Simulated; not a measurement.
# Cd3Ge at 2 levels of theory: results, times and hardware

The system is a crystal of composition Cd3Ge. A relaxation of cell and atoms at the r²SCAN level (4 atoms, 14×14×14 k mesh) took 11 min, on 1 thread of an Arm Neoverse V1.

Starting cell: 4 atoms, space group I4/mmm, edges of 5.550 Å, angles of 133.1°, 133.1° and 68.6°, 22.40 Å³ per atom. Relaxations of cell and atoms, computed with an electronic-structure code. Settings: a 14×14×14 k mesh; no spin polarisation.

| Method | Basis | Relaxed volume (Å³/atom) | Gap (eV) | Wall time | Hardware |
| --- | --- | --- | --- | --- | --- |
| PBE | PAW, 420 eV | 22.08 | none | 4.7 min | 1 thread, Arm Neoverse V2 |
| r²SCAN | PAW, 500 eV | 21.20 | none | 11 min | 1 thread, Arm Neoverse V1 |

No cost ratio is given, since the runs differ in hardware and settings.

The r²SCAN run was launched with `dft run input.yaml --threads 1 --pin off --max-ram 3072MiB --backend cpu --events-out ev --progress --plain --runs-dir out`.

Each time is the wall time of a single run on a host shared with other jobs, which makes it rough. The program was a development build of December 2026, and later builds may differ in speed. The results hold for the settings shown, and need not be converged.
